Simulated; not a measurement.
Mg14S14 at 3 levels of theory: results, times and hardware

Mg14S14 has 28 atoms, and is taken here with a charge of +1 and with spin multiplicity 2. A run at the PBE0-D4/def2-SVP level (504 basis functions) took 19 s, on one NVIDIA H100 GPU and 2 threads of an AMD EPYC 7R13 (Zen 3).

Neighbour distances: Mg–S 2.30 to 3.06 Å, Mg–Mg 2.97 to 3.49 Å. Single points, run with an electronic-structure code. Settings: def2-SVP (504 functions); unrestricted; no search from other starts; density fitting. Hardware for each run: one NVIDIA H100 GPU and 2 threads of an AMD EPYC 7R13 (Zen 3).

Method   Energy (hartree)  Wall time  Notes
PBE-D4   −8370.61170       23 s       started from an earlier run
PBE0-D4  −8371.34547       19 s
ωB97M-V  −8374.31896       55 s       started from an earlier run

No ratio to PBE-D4 is drawn for PBE0-D4 or ωB97M-V, because of different settings or a start from an earlier run. A busy host probably lengthened the run of PBE-D4.

The PBE0-D4 run was launched with:
    dft run in.yaml --threads 2 --pin off --events-out ev --progress --plain --max-ram 32768MiB --backend cuda --devices 0, --max-vram 18GiB

Each time is the wall time of a single run on a host shared with other jobs, which makes it rough. Other jobs may have used the GPU too. The times of the program are those of a development build of December 2026. The results hold for the settings shown, and need not be converged.
